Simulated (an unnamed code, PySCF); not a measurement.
# What r²SCAN and CCSD(T) cost for C3H7NOSi2

C3H7NOSi2 (SMILES N#C[SiH]1CC[SiH2]O1) has 14 atoms, and is taken here as neutral and with spin multiplicity 1. A run at the CCSD(T)/def2-SVP level (141 basis functions) took 23 s in the unnamed code, on 4 threads of an Arm Neoverse V1.

Neighbour distances include: Si–O 1.67 to 1.69 Å, Si–C 1.87 to 1.90 Å, C–N 1.16 Å, C–C 1.56 Å. Single points, computed with the unnamed code. Each run used 4 threads of an Arm Neoverse V1.
- MP2 (def2-TZVPP, 337 functions; 15 frozen orbitals): 9.3 s; energy −826.23345 hartree, correlation energy −1.14363 hartree
- CCSD(T) (def2-SVP, 141 functions; 15 frozen orbitals): 23 s; energy −825.59724 hartree, correlation energy −1.01337 hartree

No cost ratio is given, since the runs differ in settings.

Another geometry was used too. Neighbour distances include: Si–O 1.63 to 1.65 Å, Si–C 1.87 to 1.91 Å, C–N 1.14 Å, C–C 1.54 Å. TDDFT calculation with polarisability, run with PySCF 2.14.0 (with in-house routines). Settings: def2-SVPD (207 functions); density fitting; B3LYP (1 singlet and 5 triplets; Tamm–Dancoff). Result: lowest singlet excitation 6.40 eV, HOMO–LUMO gap 7.39 eV.

Another geometry was used too. Neighbour distances include: Si–O 1.63 to 1.65 Å, Si–C 1.87 to 1.91 Å, C–N 1.15 Å, C–C 1.54 Å. Single point, run with the unnamed code. Settings: def2-SVP (141 functions); no search from other starts. r²SCAN-D4 took 2.1 s on 4 threads of an Arm Neoverse V1. Result: energy −827.00772 hartree.

The CCSD(T)/def2-SVP run was launched with `dft run input.yaml --threads 4 --pin off --max-ram 7830MiB --events-out events.jsonl --progress --plain --runs-dir runs`.

Each time is the wall time of a single run on a shared host, where other jobs can slow it. The unnamed code was a development build of December 2026, and later builds may differ in speed. Unless noted, its times include a search for a lower state from other starts. The results hold for the settings shown, and need not be converged.
